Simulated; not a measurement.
# The cost of calculations on PdTe2

PdTe2 has 3 atoms, and is taken here with a charge of +1 and with spin multiplicity 2. A run at the B2PLYP/def2-mTZVP level (105 basis functions) needed 37 s, on 4 threads of an Arm Neoverse V1. Every run below took under a minute.

Neighbour distances: Te–Te 2.68 Å, Pd–Te 2.57 Å. Single points, run with an electronic-structure code. Settings: unrestricted; core potential. Each one ran with 4 threads of an Arm Neoverse V1.
- PBE-D4 (def2-TZVP, 140 functions; no search from other starts; started from an earlier run): 3.3 s; energy −663.79016 hartree
- r²SCAN-D4 (def2-TZVP, 140 functions; no search from other starts; started from an earlier run): 7.0 s; energy −664.02110 hartree
- PBE0-D4 (def2-TZVP, 140 functions; no search from other starts; started from an earlier run): 4.7 s; energy −663.77713 hartree
- B2PLYP (def2-mTZVP, 105 functions; 8 frozen orbitals; also forces): 37 s; energy −662.99874 hartree

No ratio to PBE-D4/def2-TZVP is drawn for r²SCAN-D4/def2-TZVP, PBE0-D4/def2-TZVP or B2PLYP/def2-mTZVP, because of different settings or a start from an earlier run.

The B2PLYP/def2-mTZVP run was launched with `dft run in.yaml --threads 4 --pin off --events-out ev --progress --plain --max-ram 3916MiB`.

Each time is the wall time of a single run on a host shared with other jobs, which makes it rough. The times of the program are those of a development build of December 2026. Unless noted, its times include a search for a lower state from other starts. The results hold for the settings shown, and need not be converged.
